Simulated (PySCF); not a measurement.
# How long does B3LYP take for C13H10N4O3?

C13H10N4O3 (SMILES Nc1nc(-c2ccccc2)c2c(C(=O)O)cc(=O)[nH]n12) has 30 atoms, and is taken here as neutral and with spin multiplicity 1. An NMR calculation at the B3LYP/pcSseg-1 level (390 basis functions) needed 6.7 min in PySCF, on 1 thread of an AMD EPYC 9R14 (Zen 4). Every run below took under ten minutes.

Neighbour distances include: C–O 1.20 to 1.34 Å, N–N 1.37 Å, C–N 1.32 to 1.39 Å, C–C 1.36 to 1.49 Å. NMR calculations, run with PySCF 2.14.0 (with in-house routines). Settings: pcSseg-1 (390 functions); density fitting. Hardware for each run: 1 thread of an AMD EPYC 9R14 (Zen 4).

| Method | Mean C shielding (ppm) | Mean H shielding (ppm) | HOMO–LUMO gap (eV) | Wall time |
| --- | --- | --- | --- | --- |
| PBE | 46.5 | 25.21 | 2.22 | 6.6 min |
| B3LYP | 42.0 | 25.36 | 3.51 | 6.7 min |
| PBE0 | 47.9 | 25.13 | 3.85 | 5.5 min |

No ratio to PBE is drawn for B3LYP or PBE0, because of possibly different loads on the hosts. A busy host probably lengthened the runs of PBE, B3LYP and PBE0.

Times are wall-clock times, each measured once on a shared host, where other jobs can slow it. Results belong to these settings; their convergence is not shown here.
